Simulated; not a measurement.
# S3 at 15 levels of theory: results, times and hardware

S3 has 3 atoms, and is taken here with a charge of −2 and with spin multiplicity 1. A run at the full CI/STO-3G level (27 basis functions) finished in 0.46 s, on 1 thread of an Arm Neoverse V1. Every run below took under a minute.

Neighbour distances: S–S 2.03 Å. Single points, run with an electronic-structure code. Settings: STO-3G (27 functions). Each run used 1 thread of an Arm Neoverse V1.

| Method | Energy (hartree) | Correlation energy (hartree) | Wall time | Notes |
| --- | --- | --- | --- | --- |
| PBE | −1180.20724 | – | 1.2 s |  |
| revPBE | −1180.53499 | – | 1.2 s |  |
| r²SCAN | −1180.72379 | – | 3.3 s |  |
| HF | −1178.93285 | – | 0.18 s |  |
| B3LYP | −1180.76496 | – | 1.1 s |  |
| HSE06 | −1180.36983 | – | 1.5 s |  |
| ωB97M-V | −1180.88895 | – | 20 s |  |
| B2PLYP | −1180.27103 | – | 1.6 s | 15 frozen orbitals |
| MP2 | −1178.96493 | −0.03208 | 0.20 s | 15 frozen orbitals |
| RPA@PBE | −1179.00695 | −0.08904 | 1.8 s | 15 frozen orbitals |
| CCSD(T) | −1178.97740 | −0.04455 | 0.26 s | 15 frozen orbitals |
| CCSDT | −1178.97753 | −0.04469 | 0.32 s | 15 frozen orbitals |
| CCSDT(Q) | −1178.97754 | −0.04470 | 0.36 s | 15 frozen orbitals |
| CCSDTQ | −1178.97755 | −0.04470 | 6.6 s | 15 frozen orbitals |
| full CI | −1178.97755 | – | 0.46 s | 15 frozen orbitals |

At the same numerical settings on the same kind of machine, ωB97M-V took about 16 times as long as PBE, B2PLYP about 1.3 times and RPA@PBE about 1.5 times. No ratio to PBE is drawn for some of the others, because of different settings or a very short run. CCSDTQ lies 0.15 millihartree below CCSD(T).

The full CI run was launched with `dft run input.yaml --threads 1 --pin off --max-ram 2610MiB --events-out events.jsonl --progress --plain --runs-dir runs`.

Times are wall-clock times, each measured once on a shared host, where other jobs can slow it. The times of the program are those of a development build of December 2026. Unless noted, its times include a search for a lower state from other starts. Results belong to these settings; their convergence is not shown here.
